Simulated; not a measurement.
# Timings for GeSiH4Cl2: PBE0 and ωB97M-V

GeSiH4Cl2 has 8 atoms, and is taken here with a charge of −1 and with spin multiplicity 2. A run at the ωB97M-V/x2c-TZVPPall level (230 basis functions) needed 18 s, on 4 threads of an Intel Xeon at 2.8 GHz. Every run below took under a minute.

Neighbour distances: Ge–Si 2.38 Å, Si–Cl 2.08 Å, Ge–H 1.54 Å, Si–H 1.48 Å. Single point, run with an electronic-structure code. Settings: def2-TZVPD (225 functions); unrestricted; no search from other starts. PBE0 took 18 s on 2 threads of an Arm Neoverse V2. Result: energy −3288.72963 hartree.

Another geometry was used too. Neighbour distances: Ge–Si 2.63 Å, Si–Cl 2.04 to 2.09 Å, Ge–H 1.25 to 1.65 Å, Si–H 1.45 Å. The geometry need not be a minimum. Single point with forces, computed with an electronic-structure code. Settings: x2c-TZVPPall (230 functions); restricted open-shell; no search from other starts. ωB97M-V took 18 s on 4 threads of an Intel Xeon at 2.8 GHz. Result: energy −3314.29551 hartree.

The ωB97M-V/x2c-TZVPPall run was launched with `dft run in.yaml --threads 4 --pin off --events-out ev --progress --plain --max-ram 10444MiB`.

Each time is the wall time of a single run on a shared host, where other jobs can slow it. The program was a development build of December 2026, and later builds may differ in speed. The results hold for the settings shown, and need not be converged.
